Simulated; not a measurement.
How long does r²SCAN take for C3H2Sn?

C3H2Sn (SMILES C1=[C]2[Sn][CH]12) has 6 atoms, and is taken here as neutral and with spin multiplicity 1. A run at the r²SCAN-D4/def2-SVP level (78 basis functions) took 2.3 s, on 1 thread of an Arm Neoverse V1. Every run below took under ten seconds.

Neighbour distances: Sn–C 2.13 to 2.20 Å, C–C 1.34 to 1.83 Å, C–H 1.07 to 1.09 Å. Single points, computed with an electronic-structure code. Each one ran with 1 thread of an Arm Neoverse V1.

Method     Basis                    Energy (hartree)  Wall time  Notes
r²SCAN-D4  def2-SVP (78 functions)  −329.57813        2.3 s      no search from other starts; core potential
HF         STO-3G (44 functions)    −6076.44273       0.60 s

No cost ratio is given, since the runs differ in settings.

The r²SCAN-D4/def2-SVP run was launched with:
    dft run input.yaml --threads 1 --pin off --max-ram 2610MiB --events-out events.jsonl --progress --plain --runs-dir runs

Times are wall-clock times, each measured once on a host shared with other jobs, which makes it rough. The times of the program are those of a development build of December 2026. Unless noted, its times include a search for a lower state from other starts. The results hold for the settings shown, and need not be converged.
